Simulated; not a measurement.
# Timings for CH3SeSi: PBE, CCSD(T) and more

CH3SeSi has 6 atoms, and is taken here with a charge of −1 and with spin multiplicity 1. A run at the CCSD(T)/def2-TZVPPD level (193 basis functions) took 28 s, on 2 threads of an AMD EPYC 9R45 (Zen 5). Every run below took under a minute.

Neighbour distances: Si–Se 2.43 Å, Si–C 1.75 Å, Se–H 1.47 Å, C–H 1.09 Å. Single points, computed with an electronic-structure code. Settings: def2-TZVPPD (193 functions). Each run used 2 threads of an AMD EPYC 9R45 (Zen 5).

| Method | Energy (hartree) | Correlation energy (hartree) | HOMO–LUMO gap (eV) | Wall time | Notes |
| --- | --- | --- | --- | --- | --- |
| PBE-D4 | −2730.44638 | – | – | 1.1 s |  |
| r²SCAN-D4 | −2730.93940 | – | – | 2.0 s |  |
| B3LYP-D4 | −2731.07301 | – | – | 1.9 s |  |
| PBE0-D4 | −2730.54994 | – | 4.24 | 1.6 s |  |
| ωB97M-V | −2730.82466 | – | – | 4.9 s |  |
| CCSD(T) | −2729.03407 | −0.62691 | – | 28 s | 15 frozen orbitals |

With matching settings and hardware, r²SCAN-D4 took about 1.7 times as long as PBE-D4, ωB97M-V about 4.2 times and CCSD(T) about 24 times.

The CCSD(T) run was launched with `dft run in.yaml --threads 2 --pin off --events-out ev --progress --plain --max-ram 4352MiB`.

Each time is the wall time of a single run on a host shared with other jobs, which makes it rough. The program was a development build of December 2026, and later builds may differ in speed. Unless noted, its times include a search for a lower state from other starts. The results hold for the settings shown, and need not be converged.
